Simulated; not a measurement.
# The cost of calculations on Si2OClF

Si2OClF (SMILES O=[Si](Cl)[Si]F) has 5 atoms, and is taken here as neutral and with spin multiplicity 3, which need not be its ground state. A run at the r²SCAN-D4/def2-SVP level (82 basis functions) finished in 9.6 s, on 1 thread of an AMD EPYC (Zen 3). Every run below took under ten seconds.

Neighbour distances: Si–Cl 2.02 Å, Si–Si 2.24 Å, Si–F 1.65 Å, Si–O 1.51 Å. Single points, computed with an electronic-structure code. Settings: unrestricted. Hardware for each run: 1 thread of an AMD EPYC (Zen 3).
- r²SCAN-D4 (def2-SVP, 82 functions; no search from other starts): 9.6 s; energy −1213.65106 hartree
- HF (STO-3G, 37 functions): 4.8 s; energy −1197.61195 hartree

No ratio is drawn from the two times, since the runs differ in settings. ⟨S²⟩ of the unrestricted determinant reaches 2.43, against 2.00 for a pure spin state.

The r²SCAN-D4/def2-SVP run was launched with `dft run input.yaml --threads 1 --pin off --max-ram 2610MiB --events-out events.jsonl --progress --plain --runs-dir runs`.

Times are wall-clock times, each measured once on a host shared with other jobs, which makes it rough. The program was a development build of December 2026, and later builds may differ in speed. Unless noted, its times include a search for a lower state from other starts. The results hold for the settings shown, and need not be converged.
